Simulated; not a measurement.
# C5H2BrNSe at 3 levels of theory: results, times and hardware

C5H2BrNSe (SMILES N#Cc1[se]ccc1Br) has 10 atoms, and is taken here as neutral and with spin multiplicity 1. A run at the CCSD(T)/def2-SVP level (158 basis functions) needed 3.4 min, on 2 threads of an Intel Xeon at 2.5 GHz (Skylake/Cascade Lake). Every run below took under five minutes.

Neighbour distances include: C–Br 1.89 Å, C–Se 1.86 to 1.89 Å, C–N 1.16 Å, C–C 1.37 to 1.43 Å. Single points, run with an electronic-structure code. Each one ran with 2 threads of an Intel Xeon at 2.5 GHz (Skylake/Cascade Lake).

| Method | Basis | Energy (hartree) | Correlation energy (hartree) | Wall time | Notes |
| --- | --- | --- | --- | --- | --- |
| MP2 | def2-TZVPP (310 functions) | −5218.76941 | −1.51443 | 64 s | 24 frozen orbitals |
| CCSD(T) | def2-SVP (158 functions) | −5217.69350 | −1.33021 | 3.4 min | 24 frozen orbitals |

No ratio is drawn from the two times, since the runs differ in settings.

Another geometry was used too. Neighbour distances include: C–Br 1.89 Å, C–Se 1.85 to 1.88 Å, C–N 1.15 Å, C–C 1.36 to 1.41 Å. Single point, run with an electronic-structure code. Settings: def2-SVP (158 functions); no search from other starts. r²SCAN-D4 took 2.8 s on 4 threads of an Arm Neoverse V1. Result: energy −5221.22100 hartree.

The CCSD(T)/def2-SVP run was launched with `dft run input.yaml --threads 2 --pin off --max-ram 5220MiB --events-out events.jsonl --progress --plain --runs-dir runs`.

Each time is the wall time of a single run on a host shared with other jobs, which makes it rough. The times of the program are those of a development build of December 2026. Unless noted, its times include a search for a lower state from other starts. The results hold for the settings shown, and need not be converged.
